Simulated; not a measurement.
# The cost of calculations on HgO6I2

The system is a crystal of composition HgO6I2. A run at the HSE06 level (18 atoms, 2×2×2 k mesh) finished in 5.7 min, on 6 threads of an Arm Neoverse N1. Every run below took under ten minutes.

Cell: 18 atoms, space group P2_1, edges of 5.769, 5.651 and 9.028 Å, angles of 90°, 102.6° and 90°, 15.96 Å³ per atom. Single points with forces, stress, bands on a path, DOS, Bader charges, populations and fields on a grid, run with an electronic-structure code. Settings: no spin polarisation. Each run used 6 threads of an Arm Neoverse N1.

| Method | Basis | k mesh | Gap (eV) | Pressure (GPa) | Largest force (eV/Å) | Wall time |
| --- | --- | --- | --- | --- | --- | --- |
| r²SCAN | PAW (an earlier set), 500 eV | 4×4×4 | 3.26 | 0.0 | 0.006 | 4.7 min |
| HSE06 | PAW (an earlier set), 420 eV | 2×2×2 | 4.28 | −1.4 | 0.649 | 5.7 min |

No cost ratio is given, since the runs differ in settings.

Starting cell: 18 atoms, space group P2_1, edges of 5.782, 5.608 and 8.985 Å, angles of 90°, 102.9° and 90°, 15.78 Å³ per atom. Relaxation of cell and atoms, computed with an electronic-structure code. Settings: plane waves to 500 eV with PAW (an earlier set); a 4×4×2 k mesh; no spin polarisation. r²SCAN took 9.8 min on 6 threads of an Arm Neoverse N1. Result: relaxed volume 15.96 Å³/atom, gap 3.26 eV.

The HSE06 run was launched with `dft run input.yaml --threads 6 --pin off --max-ram 14336MiB --backend cpu --events-out ev --progress --plain --runs-dir out`.

Times are wall-clock times, each measured once on a host shared with other jobs, which makes it rough. The times of the program are those of a development build of December 2026. Gaps are read on the k mesh, which can miss the band edges. Results belong to these settings; their convergence is not shown here.
